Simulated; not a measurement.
What PBE and PBE0 cost for WSi3

WSi3 has 4 atoms, and is taken here with a charge of −1 and with spin multiplicity 2. A run at the PBE0-D4/def2-TZVPD level (172 basis functions) finished in 10 s, on 4 threads of an Arm Neoverse V2, building on an earlier run.

Neighbour distances: W–Si 2.32 to 2.60 Å, Si–Si 2.31 Å. Single points, run with an electronic-structure code. Settings: def2-TZVPD (172 functions); unrestricted; no search from other starts; core potential; started from an earlier run. Hardware for each run: 4 threads of an Arm Neoverse V2.

Method      Energy (hartree)  Wall time  Notes
PBE-D4      −935.19091        5.0 s      also forces
r²SCAN-D4   −935.51765        12 s
PBE0-D4     −935.18902        10 s
r²SCAN0-D4  −935.43192        34 s
ωB97X-V     −935.32210        50 s

No ratio to PBE-D4 is drawn for the higher levels, since the runs differ in settings. ⟨S²⟩ of the unrestricted determinant reaches 0.96, against 0.75 for a pure spin state.

The PBE0-D4 run was launched with:
    dft run in.yaml --threads 4 --pin off --events-out ev --progress --plain --max-ram 3916MiB

Each time is the wall time of a single run on a host shared with other jobs, which makes it rough. The times of the program are those of a development build of December 2026. Results belong to these settings; their convergence is not shown here.
